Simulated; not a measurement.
GaPH3F3: results and run times by method

GaPH3F3 has 8 atoms, and is taken here as neutral and with spin multiplicity 1. A run at the CCSD(T)/def2-TZVP level (196 basis functions) needed 77 s, on 4 threads of an Arm Neoverse V2, building on an earlier run. Every run below took under five minutes.

Neighbour distances: Ga–P 2.51 Å, P–F 1.58 Å, Ga–H 1.57 Å. Single points, run with an electronic-structure code. Settings: def2-TZVP (196 functions); no search from other starts; started from an earlier run.

Method      Energy (hartree)  Correlation energy (hartree)  HOMO–LUMO gap (eV)  Wall time  Hardware                    Notes
LDA         −2561.57668       –                             5.25                0.80 s     4 threads, Arm Neoverse V2
PBE-D4      −2567.04568       –                             5.40                1.4 s      4 threads, Arm Neoverse V2
r²SCAN-D4   −2567.62064       –                             5.92                4.7 s      2 threads, Arm Neoverse V2
HF          −2564.27850       –                             14.25               1.3 s      4 threads, Arm Neoverse V2
BHLYP-D4    −2567.64199       –                             9.77                2.1 s      4 threads, Arm Neoverse V2
PBE0-D4     −2567.10837       –                             7.55                1.9 s      4 threads, Arm Neoverse V2
r²SCANh-D4  −2567.58958       –                             6.70                3.4 s      4 threads, Arm Neoverse V2
B2PLYP      −2567.12429       –                             –                   3.6 s      4 threads, Arm Neoverse V2  17 frozen orbitals
MP2         −2565.41454       −1.13602                      –                   3.1 s      2 threads, Arm Neoverse V2  17 frozen orbitals
RPA@PBE     −2565.93281       −1.75208                      –                   3.1 s      4 threads, Arm Neoverse V2  17 frozen orbitals
CCSD(T)     −2565.47010       −1.19158                      –                   77 s       4 threads, Arm Neoverse V2  17 frozen orbitals

No ratio to PBE-D4 is drawn for the higher levels, because of different hardware or a start from an earlier run. MP2 gives 95 % of the correlation energy of CCSD(T).

The CCSD(T) run was launched with:
    dft run in.yaml --threads 4 --pin off --events-out ev --progress --plain --max-ram 3916MiB

Each time is the wall time of a single run on a shared host, where other jobs can slow it. The program was a development build of December 2026, and later builds may differ in speed. The results hold for the settings shown, and need not be converged.
